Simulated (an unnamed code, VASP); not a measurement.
# Timings for Al2Te2: PBE, HSE06 and more

The system is a slab of composition Al2Te2. A run at the HSE06 level (4 atoms, 6×6×1 k mesh) needed 50 s in the unnamed code, on one NVIDIA H100 GPU and 2 threads of an AMD EPYC 7R13 (Zen 3).

Cell: 4 atoms, edges of 4.102, 4.102 and 34.056 Å, angles of 90°, 90° and 120°. Single points with forces, stress and bands on a path, run with the unnamed code. Settings: no spin polarisation.

| Method | Basis | k mesh | Gap (eV) | Largest force (eV/Å) | Wall time | Hardware |
| --- | --- | --- | --- | --- | --- | --- |
| PBE | PAW, 420 eV | 12×12×1 | 1.79 | 0.186 | 15 s | 2 threads, AMD EPYC 7R13 (Zen 3) |
| r²SCAN | PAW, 500 eV | 12×12×1 | 2.08 | 0.009 | 26 s | 2 threads, AMD EPYC 7R13 (Zen 3) |
| HSE06 | PAW, 420 eV | 6×6×1 | 2.44 | 0.040 | 50 s | 1 × NVIDIA H100 + 2 threads, AMD EPYC 7R13 (Zen 3) |
| PBE0 | PAW, 420 eV | 6×6×1 | 3.12 | 0.046 | 89 s | 1 × NVIDIA H100 + 2 threads, AMD EPYC 7R13 (Zen 3) |

No ratio to PBE is drawn for r²SCAN, HSE06 or PBE0, since the runs differ in hardware or settings.

The cell is the same as above. Single points with forces and stress, computed with VASP 6.6.1. Settings: a 6×6×1 k mesh; no spin polarisation. Hardware for each run: 1 MPI rank on an AMD EPYC (Zen 5).

| Method | Basis | Gap (eV) | Largest force (eV/Å) |
| --- | --- | --- | --- |
| PBE | PAW (Al, Te), 400 eV | 1.80 | 0.197 |
| r²SCAN | PAW (Al, Te), 440 eV | 2.09 | 0.015 |
| HSE06 | PAW (Al, Te), 400 eV | 2.43 | 0.049 |

From PBE to HSE06 the gap goes from 1.80 to 2.43 eV.

The starting cell is the same as above. Relaxation of the atoms and part of the cell, run with the unnamed code. Further output: fields on a grid. Settings: plane waves to 420 eV with PAW; a 6×6×1 k mesh; no spin polarisation. HSE06 took 2.8 min on one NVIDIA H100 GPU and 2 threads of an AMD EPYC 7R13 (Zen 3). Result: gap 2.45 eV.

Another structure of this composition, at the start: 4 atoms, edges of 4.118, 4.118 and 32.917 Å, angles of 90°, 90° and 120°. Relaxations of the atoms and part of the cell, computed with the unnamed code. Settings: a 6×6×1 k mesh; no spin polarisation. Hardware for each run: one NVIDIA H100 GPU and 2 threads of an AMD EPYC 7R13 (Zen 3).

| Method | Basis | Gap (eV) | Wall time |
| --- | --- | --- | --- |
| LDA | PAW, 420 eV | 1.82 | 30 s |
| r²SCAN | PAW, 500 eV | 2.10 | 32 s |

No ratio is drawn from the two times, since the runs differ in settings. A busy host probably lengthened the runs of LDA and r²SCAN.

Each step of the HSE06 (VASP) run was launched with `mpirun -np 1 vasp_std > vasp.out`.

Each time is the wall time of a single run on a host shared with other jobs, which makes it rough. Other jobs may have used the GPU too. The times of the unnamed code are those of a development build of December 2026. Gaps lie between the cell's highest filled and lowest empty level on the k mesh. The results hold for the settings shown, and need not be converged.
